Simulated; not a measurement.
# C2H10BNSi at 8 levels of theory: results, times and hardware

C2H10BNSi (SMILES CCBN[SiH3]) has 15 atoms, and is taken here as neutral and with spin multiplicity 1. A run at the CCSD(T)/def2-TZVPP level (306 basis functions) needed 6.5 min, on 4 threads of an Intel Xeon at 2.6 GHz. Every run below took under ten minutes.

Neighbour distances include: Si–N 1.74 Å, C–C 1.53 Å, B–N 1.41 Å, B–C 1.57 Å. Single points, run with an electronic-structure code. Each one ran with 4 threads of an Intel Xeon at 2.6 GHz.

| Method | Basis | Energy (hartree) | Correlation energy (hartree) | HOMO–LUMO gap (eV) | Dipole (D) | Wall time | Notes |
| --- | --- | --- | --- | --- | --- | --- | --- |
| PBE-D4 | def2-TZVPP (306 functions) | −451.07538 | – | 6.19 | 1.20 | 2.6 s | also forces |
| r²SCAN-D4 | def2-TZVPP (306 functions) | −451.32776 | – | 6.85 | 1.19 | 4.1 s | also forces |
| PBE0-D4 | def2-TZVPP (306 functions) | −451.13617 | – | 8.49 | – | 2.9 s |  |
| ωB97M-V | def2-TZVPP (306 functions) | −451.33971 | – | 12.43 | 1.19 | 10 s | also forces |
| ωB97X-V | def2-TZVPP (306 functions) | −451.36620 | – | 12.95 | – | 7.0 s |  |
| B2PLYP | def2-TZVPP (306 functions) | −451.18392 | – | – | – | 5.5 s | 9 frozen orbitals |
| MP2 | def2-QZVPP (598 functions) | −450.62951 | −0.84592 | – | – | 24 s | 9 frozen orbitals |
| CCSD(T) | def2-TZVPP (306 functions) | −450.65371 | −0.88726 | – | – | 6.5 min | 9 frozen orbitals |

With matching settings and hardware, r²SCAN-D4/def2-TZVPP took about 1.6 times as long as PBE-D4/def2-TZVPP, and ωB97M-V/def2-TZVPP about 3.9 times. No ratio to PBE-D4/def2-TZVPP is drawn for the other higher levels, since the runs differ in settings.

The CCSD(T)/def2-TZVPP run was launched with `dft run in.yaml --threads 4 --pin off --events-out ev --progress --plain --max-ram 10444MiB`.

Each time is the wall time of a single run on a host shared with other jobs, which makes it rough. The program was a development build of December 2026, and later builds may differ in speed. Unless noted, its times include a search for a lower state from other starts. The results hold for the settings shown, and need not be converged.
